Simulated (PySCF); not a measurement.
# Timings for C3H14OSi3: ωB97X-D and PBE0

C3H14OSi3 (SMILES CCOC([SiH3])([SiH3])[SiH3]) has 21 atoms, and is taken here as neutral and with spin multiplicity 1. An NMR calculation at the PBE0/pcSseg-1 level (210 basis functions) finished in 74 s in PySCF, on 1 thread of an Arm Neoverse N1. Every run below took under five minutes.

Neighbour distances include: Si–C 1.91 Å, C–O 1.41 to 1.43 Å, C–C 1.51 Å, Si–H 1.49 to 1.50 Å. NMR calculations, run with PySCF 2.14.0 (with in-house routines). Settings: pcSseg-1 (210 functions); density fitting. Each run used 1 thread of an Arm Neoverse N1.
- PBE0 (continuum solvent, tetrahydrofuran): 74 s; mean C shielding 139.6 ppm, mean H shielding 27.84 ppm, HOMO–LUMO gap 7.33 eV
- ωB97X-D: 97 s; mean C shielding 140.3 ppm, mean H shielding 28.01 ppm, HOMO–LUMO gap 10.91 eV

No ratio is drawn from the two times, since the runs differ in settings.

Times are wall-clock times, each measured once on a shared host, where other jobs can slow it. Results belong to these settings; their convergence is not shown here.
